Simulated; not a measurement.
# What PBE and B3LYP cost for CH4Cl2Si

CH4Cl2Si has 8 atoms, and is taken here as neutral and with spin multiplicity 1. A geometry optimisation at the B3LYP/6-31G* level (80 basis functions) needed 1.7 min, on 1 thread of an Arm Neoverse V1. Every run below took under five minutes.

Neighbour distances at the start: Si–Cl 2.12 Å, Si–C 1.90 Å, Cl–H 1.34 Å, C–H 1.10 Å. No bond of normal length joins CH3ClSi and HCl, which come within 2.66 Å. Geometry optimisation, run with an electronic-structure code. Settings: 6-31G* (80 functions). B3LYP took 1.7 min on 1 thread of an Arm Neoverse V1. Result: energy −1250.41284 hartree, dipole 3.60 D.

Neighbour distances at the start: Si–Cl 2.12 Å, Si–C 1.91 Å, Cl–H 1.34 Å, C–H 1.11 to 1.12 Å. No bond of normal length joins CH3ClSi and HCl, which come within 2.66 Å. Geometry optimisation, run with an electronic-structure code. Settings: def2-SVP (88 functions). PBE-D4 took 16 s on 2 threads of an Arm Neoverse V2. Result: energy −1249.42641 hartree, dipole 1.82 D.

The B3LYP/6-31G* run was launched with `dft run input.yaml --threads 1 --pin off --max-ram 2048MiB --backend cpu --events-out ev --progress --plain --runs-dir out`.

Each time is the wall time of a single run on a shared host, where other jobs can slow it. The times of the program are those of a development build of December 2026. Unless noted, its times include a search for a lower state from other starts. Results belong to these settings; their convergence is not shown here.
